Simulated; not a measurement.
# C4H9AlFN: results and run times by method

C4H9AlFN (SMILES C[NH][Al]([F])[CH]1CC1) has 16 atoms, and is taken here as neutral and with spin multiplicity 1. A run at the CCSD(T)/def2-SVP level (147 basis functions) took 23 s, on 4 threads of an Arm Neoverse V2. Every run below took under a minute.

Neighbour distances include: Al–F 1.67 Å, Al–N 1.77 Å, Al–C 1.93 Å, C–N 1.45 Å. Single points, run with an electronic-structure code. Each one ran with 4 threads of an Arm Neoverse V2.

| Method | Basis | Energy (hartree) | Correlation energy (hartree) | Wall time | Notes |
| --- | --- | --- | --- | --- | --- |
| MP2 | def2-TZVPP (354 functions) | −553.95338 | −1.21894 | 6.3 s | 11 frozen orbitals |
| CCSD(T) | def2-SVP (147 functions) | −553.35096 | −1.06355 | 23 s | 11 frozen orbitals |

No cost ratio is given, since the runs differ in settings.

Another geometry was used too. Neighbour distances include: Al–F 1.65 Å, Al–N 1.79 Å, Al–C 1.97 Å, C–N 1.46 Å. Single point, run with an electronic-structure code. Settings: def2-SVP (147 functions); no search from other starts. r²SCAN-D4 took 1.8 s on 4 threads of an Arm Neoverse V2. Result: energy −554.43629 hartree.

The CCSD(T)/def2-SVP run was launched with `dft run input.yaml --threads 4 --pin off --max-ram 7830MiB --events-out events.jsonl --progress --plain --runs-dir runs`.

Times are wall-clock times, each measured once on a shared host, where other jobs can slow it. The program was a development build of December 2026, and later builds may differ in speed. Unless noted, its times include a search for a lower state from other starts. The results hold for the settings shown, and need not be converged.
